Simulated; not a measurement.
# CaCl2 at 2 levels of theory: results, times and hardware

The system is a crystal of composition CaCl2. A relaxation of cell and atoms at the r²SCAN+rVV10 level (6 atoms, 6×6×6 k mesh) finished in 75 s, on 2 threads of an Arm Neoverse V2.

Starting cell: 6 atoms, space group I4_1/amd, edges of 7.365 Å, angles of 137.3°, 137.3° and 61.9°, 30.22 Å³ per atom. Relaxation of cell and atoms, computed with an electronic-structure code. Settings: plane waves to 500 eV with PAW; a 6×6×6 k mesh; no spin polarisation. r²SCAN+rVV10 took 75 s on 2 threads of an Arm Neoverse V2. Result: relaxed volume 29.79 Å³/atom, gap 6.05 eV.

Starting cell: 6 atoms, space group I4_1/amd, edges of 7.422 Å, angles of 139.4°, 139.4° and 58.7°, 28.56 Å³ per atom. Relaxation of cell and atoms, computed with an electronic-structure code. Settings: plane waves to 420 eV with PAW; a 6×6×6 k mesh; no spin polarisation. PBE took 56 s on 1 thread of an Arm Neoverse V1. Result: relaxed volume 31.94 Å³/atom, gap 5.63 eV.

The r²SCAN+rVV10 run was launched with `dft run input.yaml --threads 2 --pin off --max-ram 2211MiB --backend cpu --events-out ev --progress --plain --runs-dir out`.

Times are wall-clock times, each measured once on a shared host, where other jobs can slow it. The times of the program are those of a development build of December 2026. Gaps are read on the k mesh, which can miss the band edges. Results belong to these settings; their convergence is not shown here.
